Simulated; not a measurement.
# What PBE and PBE0 cost for Ga2Cl3

Ga2Cl3 has 5 atoms, and is taken here with a charge of −1 and with spin multiplicity 1. A run at the PBE0-D4/def2-TZVPD level (246 basis functions) finished in 8.0 s, on 4 threads of an Arm Neoverse V1. Every run below took under ten seconds.

Neighbour distances: Ga–Ga 2.53 Å, Ga–Cl 2.16 to 2.17 Å. Single points, computed with an electronic-structure code. Settings: def2-TZVPD (246 functions); no search from other starts. Each run used 4 threads of an Arm Neoverse V1.

| Method | Energy (hartree) | HOMO–LUMO gap (eV) | Wall time | Notes |
| --- | --- | --- | --- | --- |
| PBE-D4 | −5229.47856 | 1.66 | 4.4 s | started from an earlier run |
| r²SCAN-D4 | −5230.50338 | 1.89 | 9.0 s | started from an earlier run |
| PBE0-D4 | −5229.65954 | 3.04 | 8.0 s |  |

No ratio to PBE-D4 is drawn for r²SCAN-D4 or PBE0-D4, because of different settings or a start from an earlier run.

The PBE0-D4 run was launched with `dft run in.yaml --threads 4 --pin off --events-out ev --progress --plain --max-ram 8704MiB`.

Each time is the wall time of a single run on a host shared with other jobs, which makes it rough. The times of the program are those of a development build of December 2026. Results belong to these settings; their convergence is not shown here.
